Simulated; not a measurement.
# The cost of calculations on B5As6H18

B5As6H18 has 29 atoms, and is taken here with a charge of +1 and with spin multiplicity 1. A run at the PBE0-D4/def2-SVP level (352 basis functions) needed 35 s, on 4 threads of an Arm Neoverse V2, building on an earlier run.

Neighbour distances: B–As 2.05 to 2.09 Å, As–H 1.50 to 1.51 Å, B–H 1.21 to 1.22 Å. Single points, computed with an electronic-structure code. Settings: no search from other starts. Each run used 4 threads of an Arm Neoverse V2.
- PBE-D4 (def2-SVP, 352 functions; started from an earlier run): 15 s; energy −13546.22291 hartree, HOMO–LUMO gap 4.51 eV
- r²SCAN-D4 (def2-SVP, 352 functions; started from an earlier run; also forces): 35 s; energy −13548.34065 hartree, HOMO–LUMO gap 4.92 eV
- HF (6-31G, 243 functions): 14 s; energy −13536.67323 hartree, HOMO–LUMO gap 12.28 eV
- B3LYP-D4 (6-31G, 243 functions): 20 s; energy −13548.30388 hartree, HOMO–LUMO gap 6.28 eV
- PBE0-D4 (def2-SVP, 352 functions; started from an earlier run): 35 s; energy −13546.68253 hartree, HOMO–LUMO gap 6.36 eV

On like hardware and at like settings, B3LYP-D4/6-31G took about 1.4 times as long as HF/6-31G. No ratio to HF/6-31G is drawn for PBE0-D4/def2-SVP, since the runs differ in settings.

The PBE0-D4/def2-SVP run was launched with `dft run in.yaml --threads 4 --pin off --events-out ev --progress --plain --max-ram 6963MiB`.

Times are wall-clock times, each measured once on a host shared with other jobs, which makes it rough. The times of the program are those of a development build of December 2026. Results belong to these settings; their convergence is not shown here.
